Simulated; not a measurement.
# The cost of calculations on MgH3

MgH3 has 4 atoms, and is taken here with a charge of +1 and with spin multiplicity 5, which need not be its ground state. A run at the RPA@PBE/cc-pVQZ level (149 basis functions) needed 2.8 s, on one NVIDIA H100 GPU and 2 threads of an AMD EPYC 7R13 (Zen 3). Every run below took under ten seconds.

Neighbour distances: Mg–H 1.88 Å. Single points, run with an electronic-structure code.

| Method | Basis | Energy (hartree) | Correlation energy (hartree) | Wall time | Hardware | Notes |
| --- | --- | --- | --- | --- | --- | --- |
| PBE | cc-pVQZ (149 functions) | −201.06766 | – | 2.1 s | 1 × NVIDIA H100 + 2 threads, AMD EPYC 7R13 (Zen 3) | unrestricted |
| r²SCAN | cc-pVQZ (149 functions) | −201.17462 | – | 2.6 s | 1 × NVIDIA H100 + 2 threads, AMD EPYC 7R13 (Zen 3) | unrestricted; also forces |
| HF | cc-pVQZ (149 functions) | −200.75413 | – | 3.8 s | 1 thread, AMD EPYC 7R13 (Zen 3) | unrestricted |
| B3LYP | cc-pVQZ (149 functions) | −201.21093 | – | 2.0 s | 1 × NVIDIA H100 + 2 threads, AMD EPYC 7R13 (Zen 3) | unrestricted |
| CAM-B3LYP | cc-pVQZ (149 functions) | −201.17828 | – | 2.9 s | 1 × NVIDIA H100 + 2 threads, AMD EPYC 7R13 (Zen 3) | unrestricted |
| PBE0 | cc-pVQZ (149 functions) | −201.09058 | – | 1.6 s | 1 × NVIDIA H100 + 2 threads, AMD EPYC 7R13 (Zen 3) | unrestricted; also forces |
| B2PLYP | cc-pVQZ (149 functions) | −201.06890 | – | 2.6 s | 1 × NVIDIA H100 + 2 threads, AMD EPYC 7R13 (Zen 3) | 5 frozen orbitals; unrestricted |
| MP2 | STO-3G (12 functions) | −198.25118 | −0.00001 | 0.06 s | 1 thread, Arm Neoverse V1 | 5 frozen orbitals; unrestricted; no search from other starts |
| RPA@PBE | cc-pVQZ (149 functions) | −200.84905 | −0.10323 | 2.8 s | 1 × NVIDIA H100 + 2 threads, AMD EPYC 7R13 (Zen 3) | 5 frozen orbitals; unrestricted |
| CCSD(T) | def2-SVPD (45 functions) | −200.67572 | −0.00726 | 4.7 s | 1 thread, Arm Neoverse V1 | 5 frozen orbitals; restricted open-shell; also forces |
| CCSDT(Q) | def2-mTZVP (23 functions) | −200.79834 | −0.07665 | 5.5 s | 1 thread, Arm Neoverse V1 | no frozen orbitals; unrestricted; no search from other starts |

No ratio to PBE/cc-pVQZ is drawn for the higher levels, because of different hardware or settings or searches for a lower state.

The RPA@PBE/cc-pVQZ run was launched with `dft run in.yaml --threads 2 --pin off --events-out ev --progress --plain --max-ram 16896MiB --backend cuda --devices 0, --max-vram 18GiB`.

Each time is the wall time of a single run on a host shared with other jobs, which makes it rough. Other jobs may have used the GPU too. The times of the program are those of a development build of December 2026. Unless noted, its times include a search for a lower state from other starts. Results belong to these settings; their convergence is not shown here.
